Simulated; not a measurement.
What PBE and MP2 cost for Be12

Be12 has 12 atoms, and is taken here with a charge of +1 and with spin multiplicity 2. A run at the MP2/def2-TZVP level (228 basis functions) needed 8.5 s, on 4 threads of an Arm Neoverse V2, building on an earlier run. Every run below took under a minute.

Neighbour distances: Be–Be 2.03 to 2.24 Å. Single points, run with an electronic-structure code. Settings: unrestricted; no search from other starts. Hardware for each run: 4 threads of an Arm Neoverse V2.

Method    Basis                      Energy (hartree)  Correlation energy (hartree)  Wall time  Notes
LDA       def2-TZVP (228 functions)  −174.19766        –                             3.2 s      started from an earlier run
PBE       def2-TZVP (228 functions)  −176.26989        –                             7.5 s      started from an earlier run; also forces
r²SCAN    def2-TZVP (228 functions)  −176.51829        –                             33 s       started from an earlier run
HF        STO-3G (60 functions)      −172.86857        –                             0.55 s
B3LYP     def2-TZVP (228 functions)  −176.62088        –                             21 s       started from an earlier run
PBE0      def2-TZVP (228 functions)  −176.31819        –                             20 s       started from an earlier run
PBE-QIDH  def2-TZVP (228 functions)  −176.33919        –                             21 s       no frozen orbitals; started from an earlier run
MP2       def2-TZVP (228 functions)  −176.08731        −0.91951                      8.5 s      no frozen orbitals; started from an earlier run

No ratio to PBE/def2-TZVP is drawn for the higher levels, since the runs differ in settings. ⟨S²⟩ of the unrestricted determinant reaches 1.87, against 0.75 for a pure spin state.

The MP2/def2-TZVP run was launched with:
    dft run in.yaml --threads 4 --pin off --events-out ev --progress --plain --max-ram 4787MiB

Each time is the wall time of a single run on a shared host, where other jobs can slow it. The program was a development build of December 2026, and later builds may differ in speed. Results belong to these settings; their convergence is not shown here.
